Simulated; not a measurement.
What PBE and r²SCAN cost for Na3Lu2

The system is a crystal of composition Na3Lu2. A run at the r²SCAN level (10 atoms, 12×12×1 k mesh) needed 75 s, on 1 thread of an AMD EPYC 7R43 (Zen 3).

Cell: 10 atoms, space group P-3m1, edges of 3.539, 3.539 and 30.052 Å, angles of 90°, 90° and 120°, 32.60 Å³ per atom. Single points with forces and stress, run with an electronic-structure code. Settings: no spin polarisation. Each run used 1 thread of an AMD EPYC 7R43 (Zen 3).

Method  Basis        k mesh   Gap (eV)  Pressure (GPa)  Largest force (eV/Å)  Wall time
PBE     PAW, 420 eV  6×6×1    none      0.1             0.037                 13 s
r²SCAN  PAW, 500 eV  12×12×1  none      0.1             0.049                 75 s

No ratio is drawn from the two times, since the runs differ in settings.

The r²SCAN run was launched with:
    dft run input.yaml --threads 1 --pin off --max-ram 2560MiB --backend cpu --events-out ev --progress --plain --runs-dir out

Times are wall-clock times, each measured once on a host shared with other jobs, which makes it rough. The times of the program are those of a development build of December 2026. The results hold for the settings shown, and need not be converged.
